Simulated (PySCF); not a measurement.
# How long does M06-L take for LaH4?

LaH4 has 5 atoms, and is taken here with a charge of −1 and with spin multiplicity 1. A run at the M06-L level (53 basis functions) took 2.0 s in PySCF, on 2 threads of an Arm Neoverse V1, building on an earlier run. Every run below took under ten seconds.

Neighbour distances: La–H 2.22 Å. Single points with forces, run with PySCF 2.14.0. Settings: La lcecp-1-SVP with ECP46, H def2-SVP (53 functions); density fitting; started from an earlier run. Each one ran with 2 threads of an Arm Neoverse V1.

| Method | Energy (hartree) | HOMO–LUMO gap (eV) | Wall time |
| --- | --- | --- | --- |
| BP86 | −34.01645 | 3.68 | 1.4 s |
| M06-L | −33.93393 | 4.56 | 2.0 s |

No ratio is drawn from the two times, because of a start from an earlier run.

The M06-L run was launched with `OMP_NUM_THREADS=2 python run.py`.

Each time is the wall time of a single run on a host shared with other jobs, which makes it rough. The results hold for the settings shown, and need not be converged.
